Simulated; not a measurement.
# CH7B2N: results and run times by method

CH7B2N (SMILES BCBN) has 11 atoms, and is taken here as neutral and with spin multiplicity 3, which need not be its ground state. A run at the r²SCAN0-D3(BJ)/def2-TZVP level (166 basis functions) took 53 s, on 2 threads of an Arm Neoverse V1.

Neighbour distances include: B–N 1.39 Å, B–C 1.54 to 1.59 Å, N–H 1.01 Å, C–H 1.09 Å. Single points with forces, run with an electronic-structure code. Settings: unrestricted. Each one ran with 2 threads of an Arm Neoverse V1.

| Method | Basis | Energy (hartree) | Dipole (D) | Wall time | Notes |
| --- | --- | --- | --- | --- | --- |
| wPBEh | 6-31G (50 functions) | −146.39274 | 4.24 | 6.0 s |  |
| r²SCAN0-D3(BJ) | def2-TZVP (166 functions) | −146.56288 | 4.23 | 53 s | density fitting |

No ratio is drawn from the two times, since the runs differ in settings.

The r²SCAN0-D3(BJ)/def2-TZVP run was launched with `dft run in.yaml --threads 2 --pin off --events-out ev --progress --plain --max-ram 4352MiB`.

Times are wall-clock times, each measured once on a host shared with other jobs, which makes it rough. The program was a development build of December 2026, and later builds may differ in speed. Unless noted, its times include a search for a lower state from other starts. The results hold for the settings shown, and need not be converged.
